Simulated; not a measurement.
# C5H4ClNO: results and run times by method

C5H4ClNO (SMILES C=Cc1ocnc1Cl) has 12 atoms, and is taken here as neutral and with spin multiplicity 1. A run at the CCSD(T)/def2-SVP level (136 basis functions) needed 76 s, on 2 threads of an Intel Xeon at 2.5 GHz (Skylake/Cascade Lake).

Neighbour distances include: C–Cl 1.72 Å, C–O 1.35 to 1.37 Å, C–N 1.30 to 1.37 Å, C–C 1.34 to 1.44 Å. Single points, run with an electronic-structure code. Hardware for each run: 2 threads of an Intel Xeon at 2.5 GHz (Skylake/Cascade Lake).
- PBE0 (def2-SVPD, 202 functions; also forces): 20 s; energy −782.20175 hartree, HOMO–LUMO gap 5.16 eV, dipole 2.32 D
- MP2 (def2-TZVPP, 315 functions; 12 frozen orbitals): 37 s; energy −781.96738 hartree, correlation energy −1.39990 hartree
- CCSD(T) (def2-SVP, 136 functions; 12 frozen orbitals): 76 s; energy −781.25329 hartree, correlation energy −1.21208 hartree

No ratio to PBE0/def2-SVPD is drawn for MP2/def2-TZVPP or CCSD(T)/def2-SVP, since the runs differ in settings.

Another geometry was used too. Neighbour distances include: C–Cl 1.69 Å, C–O 1.33 to 1.36 Å, C–N 1.29 to 1.36 Å, C–C 1.33 to 1.44 Å. Single point, run with an electronic-structure code. Settings: def2-SVP (136 functions); no search from other starts. r²SCAN-D4 took 5.1 s on 2 threads of an Intel Xeon at 2.5 GHz (Skylake/Cascade Lake). Result: energy −782.48544 hartree, HOMO–LUMO gap 3.74 eV.

The CCSD(T)/def2-SVP run was launched with `dft run input.yaml --threads 2 --pin off --max-ram 5220MiB --events-out events.jsonl --progress --plain --runs-dir runs`.

Each time is the wall time of a single run on a host shared with other jobs, which makes it rough. The program was a development build of December 2026, and later builds may differ in speed. Unless noted, its times include a search for a lower state from other starts. Results belong to these settings; their convergence is not shown here.
